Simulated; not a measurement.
# Al16O23: results and run times by method

The system is a supercell of composition Al16O23. A run at the HSE06 level (39 atoms, 1×1×1 shifted k mesh) finished in 18 s, on one NVIDIA H100 GPU and 2 threads of an AMD EPYC 7R13 (Zen 3), building on an earlier run. Every run below took under a minute.

Cell: 39 atoms, edges of 5.181, 10.361 and 10.361 Å, angles of 55.3°, 8.98 Å³ per atom. Single points with forces, run with an electronic-structure code. Settings: a 1×1×1 shifted k mesh; no spin polarisation. Each run used one NVIDIA H100 GPU and 2 threads of an AMD EPYC 7R13 (Zen 3).

| Method | Basis | Gap (eV) | Largest force (eV/Å) | Wall time | Notes |
| --- | --- | --- | --- | --- | --- |
| PBE | PAW (an earlier set), 550 eV | 4.40 | 0.008 | 2.5 s |  |
| r²SCAN | PAW (an earlier set), 500 eV | 4.97 | 0.212 | 2.9 s |  |
| HSE06 | PAW (an earlier set), 420 eV | 5.62 | 0.236 | 18 s | started from an earlier run; also populations and analysis of states |

No ratio to PBE is drawn for r²SCAN or HSE06, since the runs differ in settings.

Each time is the wall time of a single run on a host shared with other jobs, which makes it rough. Other jobs may have used the GPU too. The program was a development build of December 2026, and later builds may differ in speed. Gaps lie between the cell's highest filled and lowest empty level on the k mesh. The 1×1×1 mesh is coarse, and a denser one would cost more. The results hold for the settings shown, and need not be converged.
